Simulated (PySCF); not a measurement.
# The cost of calculations on C3H7BClN

C3H7BClN (SMILES C=CB(Cl)NC) has 13 atoms, and is taken here as neutral and with spin multiplicity 1. An NMR calculation at the PBE0/pcSseg-1 level (144 basis functions) finished in 11 s in PySCF, on 1 thread of an Arm Neoverse V1.

Neighbour distances include: B–Cl 1.74 Å, C–N 1.45 Å, C–C 1.33 Å, B–N 1.39 Å. NMR calculation, run with PySCF 2.14.0 (with in-house routines). Settings: pcSseg-1 (144 functions); density fitting; continuum solvent, tetrahydrofuran. PBE0 took 11 s on 1 thread of an Arm Neoverse V1. Result: mean C shielding 80.1 ppm, mean H shielding 26.86 ppm, HOMO–LUMO gap 6.58 eV.

Neighbour distances include: B–Cl 1.74 Å, C–N 1.45 Å, C–C 1.33 Å, B–N 1.39 Å. NMR calculation, run with PySCF 2.14.0 (with in-house routines). Settings: pcSseg-1 (144 functions); density fitting; continuum solvent, acetone. CAM-B3LYP took 17 s on 1 thread of an Arm Neoverse V1. Result: mean C shielding 76.6 ppm, mean H shielding 26.96 ppm, HOMO–LUMO gap 9.04 eV.

Times are wall-clock times, each measured once on a shared host, where other jobs can slow it. Results belong to these settings; their convergence is not shown here.
